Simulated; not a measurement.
# C2H2BrN: results and run times by method

C2H2BrN (SMILES N=C=CBr) has 6 atoms, and is taken here as neutral and with spin multiplicity 3, which need not be its ground state. A run at the B2GP-PLYP/def2-TZVPP level (169 basis functions) finished in 89 s, on 2 threads of an Intel Xeon Platinum 8259CL (Cascade Lake). Every run below took under ten minutes.

Neighbour distances include: C–Br 1.88 Å, C–N 1.22 Å, C–C 1.30 Å, N–H 1.02 Å. Single point, run with an electronic-structure code. Settings: def2-TZVPP (169 functions); unrestricted. B2GP-PLYP (12 frozen orbitals) took 89 s on 2 threads of an Intel Xeon Platinum 8259CL (Cascade Lake). Result: energy −2705.53379 hartree.

Another geometry was used too. Neighbour distances include: C–Br 1.90 Å, C–N 1.21 Å, C–C 1.26 Å, N–H 1.06 Å. The geometry need not be a minimum. Single point with forces, run with an electronic-structure code. Settings: ANO-RCC-VTZP (161 functions); unrestricted. BHLYP took 7.2 min on 2 threads of an Intel Xeon Platinum 8259CL (Cascade Lake). Result: energy −2738.27899 hartree, dipole 2.16 D.

The B2GP-PLYP/def2-TZVPP run was launched with `dft run in.yaml --threads 2 --pin off --events-out ev --progress --plain --max-ram 4352MiB`.

Each time is the wall time of a single run on a shared host, where other jobs can slow it. The program was a development build of December 2026, and later builds may differ in speed. Unless noted, its times include a search for a lower state from other starts. The results hold for the settings shown, and need not be converged.
